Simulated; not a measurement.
# GeSi2H: results and run times by method

GeSi2H has 4 atoms, and is taken here as neutral and with spin multiplicity 2. A run at the CCSDT/STO-3G level (37 basis functions) took 25 s, on 1 thread of an Arm Neoverse V2.

Neighbour distances: Ge–Si 2.27 Å, Ge–H 1.76 Å. The geometry need not be a minimum. Single points, computed with an electronic-structure code. Each run used 1 thread of an Arm Neoverse V2.

| Method | Basis | Energy (hartree) | Correlation energy (hartree) | Wall time | Notes |
| --- | --- | --- | --- | --- | --- |
| PBE | cc-pVDZ (68 functions) | −2655.82504 | – | 6.5 s | unrestricted |
| r²SCAN | cc-pVDZ (68 functions) | −2656.35664 | – | 16 s | unrestricted |
| HF | cc-pVDZ (68 functions) | −2653.63244 | – | 9.0 s | unrestricted |
| B3LYP | cc-pVDZ (68 functions) | −2656.50144 | – | 9.5 s | unrestricted |
| PBE0 | cc-pVDZ (68 functions) | −2655.91795 | – | 11 s | unrestricted |
| ωB97M-V | cc-pVDZ (68 functions) | −2656.26382 | – | 46 s | unrestricted |
| B2PLYP | cc-pVDZ (68 functions) | −2655.74655 | – | 11 s | 24 frozen orbitals; unrestricted |
| MP2 | 6-31G (57 functions) | −2653.35948 | −0.12205 | 6.0 s | 24 frozen orbitals; unrestricted; density fitting |
| RPA@PBE | cc-pVDZ (68 functions) | −2654.05135 | −0.47124 | 11 s | 24 frozen orbitals; unrestricted |
| SC-NEVPT2(9,9) | cc-pVDZ (68 functions) | −2653.87976 | – | 34 s | frozen core; restricted open-shell |
| CCSD | cc-pVDZ (68 functions) | −2653.91108 | −0.27864 | 50 s | 24 frozen orbitals; unrestricted |
| CCSD(T) | cc-pVDZ (68 functions) | −2653.92929 | −0.29685 | 51 s | 24 frozen orbitals; unrestricted |
| CCSDT | STO-3G (37 functions) | −2641.18318 | −0.13588 | 25 s | 19 frozen orbitals; unrestricted; scalar-relativistic |

No ratio to PBE/cc-pVDZ is drawn for the higher levels, because of different settings or searches for a lower state. ⟨S²⟩ of the unrestricted determinant reaches 1.33, against 0.75 for a pure spin state. The T1 diagnostic reaches 0.093, so coupled cluster is less dependable here than usual.

The CCSDT/STO-3G run was launched with `dft run in.yaml --threads 1 --pin off --events-out ev --progress --plain --max-ram 2393MiB`.

Each time is the wall time of a single run on a host shared with other jobs, which makes it rough. The program was a development build of December 2026, and later builds may differ in speed. Unless noted, its times include a search for a lower state from other starts. Results belong to these settings; their convergence is not shown here.
